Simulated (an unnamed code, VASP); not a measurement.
# Timings for Tl3As3Te: r²SCAN

The system is a crystal of composition Tl3As3Te. A relaxation of cell and atoms at the r²SCAN+rVV10 level (7 atoms, 4×6×4 k mesh) finished in 4.0 min in the unnamed code, on 4 threads of an Arm Neoverse V2.

Starting cell: 7 atoms, space group Pm, edges of 7.031, 4.254 and 6.754 Å, angles of 90°, 74.7° and 90°, 27.84 Å³ per atom. Relaxation of cell and atoms, computed with the unnamed code. Settings: plane waves to 500 eV with PAW; a 4×6×4 k mesh; no spin polarisation. r²SCAN+rVV10 took 4.0 min on 4 threads of an Arm Neoverse V2. Result: relaxed volume 28.75 Å³/atom, no gap.

The cell is the same as at the start above. Single point with forces and stress, run with VASP 6.6.1. Settings: plane waves to 500 eV with PAW (As, Te, Tl_d); a 4×6×4 k mesh; no spin polarisation; PBEsol. Result: no gap, pressure 0.1 GPa, largest force 0.052 eV/Å.

The r²SCAN+rVV10 run was launched with `dft run input.yaml --threads 4 --pin off --max-ram 4608MiB --backend cpu --events-out ev --progress --plain --runs-dir out`.

Each time is the wall time of a single run on a shared host, where other jobs can slow it. The unnamed code was a development build of December 2026, and later builds may differ in speed. The results hold for the settings shown, and need not be converged.
